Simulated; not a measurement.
# Timings for C4H8ClFO: r²SCAN, CCSD(T) and more

C4H8ClFO (SMILES CCOC(F)CCl) has 15 atoms, and is taken here as neutral and with spin multiplicity 1. A run at the CCSD(T)/def2-SVP level (142 basis functions) took 40 s, on 4 threads of an Arm Neoverse V1. Every run below took under a minute.

Neighbour distances include: C–Cl 1.80 Å, C–F 1.39 Å, C–O 1.36 to 1.43 Å, C–C 1.52 Å. Single points, computed with an electronic-structure code. Each run used 4 threads of an Arm Neoverse V1.

| Method | Basis | Energy (hartree) | Correlation energy (hartree) | Wall time | Notes |
| --- | --- | --- | --- | --- | --- |
| MP2 | def2-TZVPP (340 functions) | −791.43593 | −1.35887 | 12 s | 11 frozen orbitals |
| CCSD(T) | def2-SVP (142 functions) | −790.68763 | −1.15851 | 40 s | 11 frozen orbitals |

No cost ratio is given, since the runs differ in settings.

Another geometry was used too. Neighbour distances include: C–Cl 1.77 Å, C–F 1.40 Å, C–O 1.36 to 1.43 Å, C–C 1.52 Å. Single point, run with an electronic-structure code. Settings: def2-SVP (142 functions); no search from other starts. r²SCAN-D4 took 2.3 s on 4 threads of an Arm Neoverse V1. Result: energy −791.90332 hartree.

The CCSD(T)/def2-SVP run was launched with `dft run input.yaml --threads 4 --pin off --max-ram 7830MiB --events-out events.jsonl --progress --plain --runs-dir runs`.

Times are wall-clock times, each measured once on a shared host, where other jobs can slow it. The program was a development build of December 2026, and later builds may differ in speed. Unless noted, its times include a search for a lower state from other starts. The results hold for the settings shown, and need not be converged.
